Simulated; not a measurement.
# C3H7AlClFO at 8 levels of theory: results, times and hardware

C3H7AlClFO (SMILES CC(C)[O][Al]([F])[Cl]) has 14 atoms, and is taken here as neutral and with spin multiplicity 1. A run at the CCSD(T)/def2-TZVPP level (337 basis functions) needed 15 s, on one NVIDIA H100 GPU and 2 threads of an AMD EPYC 7R13 (Zen 3).

Neighbour distances include: Al–Cl 2.07 Å, Al–F 1.64 Å, Al–O 1.67 Å, C–O 1.41 Å. Single points, run with an electronic-structure code. Each run used one NVIDIA H100 GPU and 2 threads of an AMD EPYC 7R13 (Zen 3).

| Method | Basis | Energy (hartree) | Correlation energy (hartree) | HOMO–LUMO gap (eV) | Dipole (D) | Wall time | Notes |
| --- | --- | --- | --- | --- | --- | --- | --- |
| PBE-D4 | def2-TZVPP (337 functions) | −995.92431 | – | 5.43 | 2.17 | 2.6 s | also forces |
| r²SCAN-D4 | def2-TZVPP (337 functions) | −996.38290 | – | 6.19 | 2.24 | 2.9 s | also forces |
| B3LYP-D4 | def2-TZVPP (337 functions) | −996.64705 | – | 7.27 | 2.22 | 3.2 s | also forces |
| PBE0-D4 | def2-TZVPP (337 functions) | −996.00516 | – | 7.81 | – | 2.3 s |  |
| ωB97X-V | def2-TZVPP (337 functions) | −996.38631 | – | 12.24 | – | 3.2 s |  |
| B2PLYP | def2-TZVPP (337 functions) | −996.13077 | – | – | – | 3.9 s | 15 frozen orbitals |
| MP2 | def2-QZVPP (635 functions) | −995.16563 | −1.36958 | – | – | 4.8 s | 15 frozen orbitals |
| CCSD(T) | def2-TZVPP (337 functions) | −995.12799 | −1.36623 | – | – | 15 s | 15 frozen orbitals |

No ratio to PBE-D4/def2-TZVPP is drawn for the higher levels, because of different settings or a GPU on a shared host.

The CCSD(T)/def2-TZVPP run was launched with `dft run in.yaml --threads 2 --pin off --events-out ev --progress --plain --max-ram 22528MiB --backend cuda --devices 0, --max-vram 18GiB`.

Times are wall-clock times, each measured once on a host shared with other jobs, which makes it rough. Other jobs may have used the GPU too. The times of the program are those of a development build of December 2026. Unless noted, its times include a search for a lower state from other starts. The results hold for the settings shown, and need not be converged.
